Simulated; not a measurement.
# The cost of calculations on MnGa95N96

The system is a supercell of composition MnGa95N96 with a charge of −2 per cell. A run at the HSE06 level (192 atoms, 1×1×1 shifted k mesh) needed 12 min, on one NVIDIA GB300 GPU and 8 threads of an Arm Neoverse V2.

Cell: 192 atoms, edges of 12.731, 16.538 and 10.371 Å, angles of 90°, 11.37 Å³ per atom. Single points with forces, populations and analysis of states, run with an electronic-structure code. Settings: a 1×1×1 shifted k mesh; spin-polarised; symmetry off. Each run used one NVIDIA GB300 GPU and 8 threads of an Arm Neoverse V2.

| Method | Basis | Gap (eV) | Largest force (eV/Å) | Net moment (μB) | Wall time |
| --- | --- | --- | --- | --- | --- |
| r²SCAN | PAW, 500 eV | none | 0.363 | 5.00 | 40 s |
| HSE06 | PAW, 420 eV | 0.13 | 0.540 | 4.00 | 12 min |

No cost ratio is given, since the runs differ in settings. At one k point in this cell, the results of HSE06 may be off.

The HSE06 run was launched with `dft run in.yaml --threads 8 --pin off --max-ram 118750MiB --runs-dir r --events-out ev --progress --plain --backend cuda --devices 0,`.

Times are wall-clock times, each measured once on a shared host, where other jobs can slow it. Other jobs may have used the GPU too. The times of the program are those of a development build of December 2026. With spin, its times can include a search for a lower state. Gaps lie between the cell's highest filled and lowest empty level on the k mesh. The 1×1×1 mesh is coarse, and a denser one would cost more. Results belong to these settings; their convergence is not shown here.
